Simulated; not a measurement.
# What HF and r²SCAN cost for B2Si2H8

B2Si2H8 (SMILES [SiH3]BB[SiH3]) has 12 atoms, and is taken here as neutral and with spin multiplicity 1. A run at the r²SCAN-D4/def2-SVP level (104 basis functions) took 0.92 s, on 2 threads of an Intel Xeon 6975P-C (Granite Rapids). Every run below took under ten seconds.

Neighbour distances: B–Si 1.98 Å, B–B 1.56 Å, Si–H 1.47 Å, B–H 1.17 Å. Single points, computed with an electronic-structure code. Each run used 2 threads of an Intel Xeon 6975P-C (Granite Rapids).
- r²SCAN-D4 (def2-SVP, 104 functions; no search from other starts): 0.92 s; energy −633.09589 hartree, HOMO–LUMO gap 4.15 eV
- HF (STO-3G, 36 functions): 0.12 s; energy −624.56249 hartree

No ratio is drawn from the two times, since the runs differ in settings.

The r²SCAN-D4/def2-SVP run was launched with `dft run input.yaml --threads 2 --pin off --max-ram 4350MiB --events-out events.jsonl --progress --plain --runs-dir runs`.

Times are wall-clock times, each measured once on a shared host, where other jobs can slow it. The times of the program are those of a development build of December 2026. Unless noted, its times include a search for a lower state from other starts. The results hold for the settings shown, and need not be converged.
